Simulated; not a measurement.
# What PBE and CCSD(T) cost for AsPH

AsPH has 3 atoms, and is taken here as neutral and with spin multiplicity 4, which need not be its ground state. A run at the CCSD(T)/def2-QZVPP level (189 basis functions) needed 7.2 min, on 1 thread of an Arm Neoverse V1.

Neighbour distances: As–P 2.11 Å, P–H 1.43 Å. Single points, computed with an electronic-structure code.

| Method | Basis | Energy (hartree) | Correlation energy (hartree) | Wall time | Hardware | Notes |
| --- | --- | --- | --- | --- | --- | --- |
| BLYP | def2-QZVPP (189 functions) | −2577.84647 | – | 13 s | 1 thread, Arm Neoverse V1 | unrestricted |
| PBE | def2-QZVPP (189 functions) | −2577.30273 | – | 12 s | 1 thread, Arm Neoverse V1 | unrestricted |
| B97M-V | def2-QZVPP (189 functions) | −2577.28844 | – | 50 s | 1 thread, Arm Neoverse V1 | unrestricted |
| r²SCAN | def2-QZVPP (189 functions) | −2577.76192 | – | 29 s | 1 thread, Arm Neoverse V1 | unrestricted |
| HF | def2-QZVPP (189 functions) | −2575.53314 | – | 24 s | 1 thread, Arm Neoverse V1 | unrestricted |
| B3LYP | def2-QZVPP (189 functions) | −2577.85620 | – | 11 s | 1 thread, Arm Neoverse V1 | unrestricted |
| PBE0 | def2-QZVPP (189 functions) | −2577.39578 | – | 12 s | 1 thread, Arm Neoverse V1 | unrestricted |
| ωB97M-V | def2-QZVPP (189 functions) | −2577.64283 | – | 84 s | 1 thread, Arm Neoverse V1 | unrestricted |
| B2PLYP | def2-QZVPP (189 functions) | −2577.25917 | – | 20 s | 1 thread, Arm Neoverse V1 | 19 frozen orbitals; unrestricted |
| CCSD(T) | def2-TZVPP (104 functions) | −2575.73587 | −0.26950 | 13 s | 1 × NVIDIA H100 + 2 threads, AMD EPYC 7R13 (Zen 3) | 19 frozen orbitals; restricted open-shell |
| CCSD(T) | def2-QZVPP (189 functions) | −2575.80799 | −0.28640 | 7.2 min | 1 thread, Arm Neoverse V1 | 19 frozen orbitals; restricted open-shell |

No ratio to PBE/def2-QZVPP is drawn for the higher levels, because of different hardware or settings or searches for a lower state.

The CCSD(T)/def2-QZVPP run was launched with `dft run in.yaml --threads 1 --pin off --events-out ev --progress --plain --max-ram 2393MiB`.

Each time is the wall time of a single run on a host shared with other jobs, which makes it rough. Other jobs may have used the GPU too. The program was a development build of December 2026, and later builds may differ in speed. Unless noted, its times include a search for a lower state from other starts. Results belong to these settings; their convergence is not shown here.
